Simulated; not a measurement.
# What HF and r²SCAN cost for InBGeSiH4

InBGeSiH4 has 8 atoms, and is taken here as neutral and with spin multiplicity 1. A run at the r²SCAN-D4/def2-SVP level (110 basis functions) needed 1.3 s, on 2 threads of an Intel Xeon 6975P-C (Granite Rapids). Every run below took under ten seconds.

Neighbour distances include: In–Ge 2.87 Å, Ge–Si 2.30 Å, B–Si 1.90 Å, Ge–H 1.72 Å. Single points, computed with an electronic-structure code. Hardware for each run: 2 threads of an Intel Xeon 6975P-C (Granite Rapids).

| Method | Basis | Energy (hartree) | HOMO–LUMO gap (eV) | Wall time | Notes |
| --- | --- | --- | --- | --- | --- |
| r²SCAN-D4 | def2-SVP (110 functions) | −2583.48264 | 1.13 | 1.3 s | no search from other starts; core potential |
| HF | STO-3G (63 functions) | −8046.76458 | – | 0.54 s |  |

No cost ratio is given, since the runs differ in settings.

The r²SCAN-D4/def2-SVP run was launched with `dft run input.yaml --threads 2 --pin off --max-ram 4350MiB --events-out events.jsonl --progress --plain --runs-dir runs`.

Times are wall-clock times, each measured once on a host shared with other jobs, which makes it rough. The program was a development build of December 2026, and later builds may differ in speed. Unless noted, its times include a search for a lower state from other starts. Results belong to these settings; their convergence is not shown here.
